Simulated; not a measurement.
# MgZn9O10: results and run times by method

The system is an interface cell of composition MgZn9O10. A run at the HSE06 level (20 atoms, 4×4×1 k mesh) finished in 46 s, on 7 threads of an Arm Neoverse V2.

Cell: 20 atoms, edges of 3.230, 3.230 and 26.050 Å, angles of 90°, 90° and 120°. Single point with forces, populations and analysis of states, computed with an electronic-structure code. Settings: plane waves to 420 eV with PAW; a 4×4×1 k mesh; no spin polarisation. HSE06 took 46 s on 7 threads of an Arm Neoverse V2. Result: gap 2.65 eV, largest force 0.143 eV/Å.

Another structure of this composition, at the start: 20 atoms, edges of 3.230, 3.230 and 26.174 Å, angles of 90°, 90° and 120°. Relaxation of the atoms and part of the cell, computed with an electronic-structure code. Further output: populations. Settings: plane waves to 420 eV with PAW; a 6×6×1 k mesh; no spin polarisation. PBEsol took 18 s on 7 threads of an Arm Neoverse V2. Result: gap 0.82 eV.

Times are wall-clock times, each measured once on a shared host, where other jobs can slow it. The times of the program are those of a development build of December 2026. Gaps lie between the cell's highest filled and lowest empty level on the k mesh. Results belong to these settings; their convergence is not shown here.
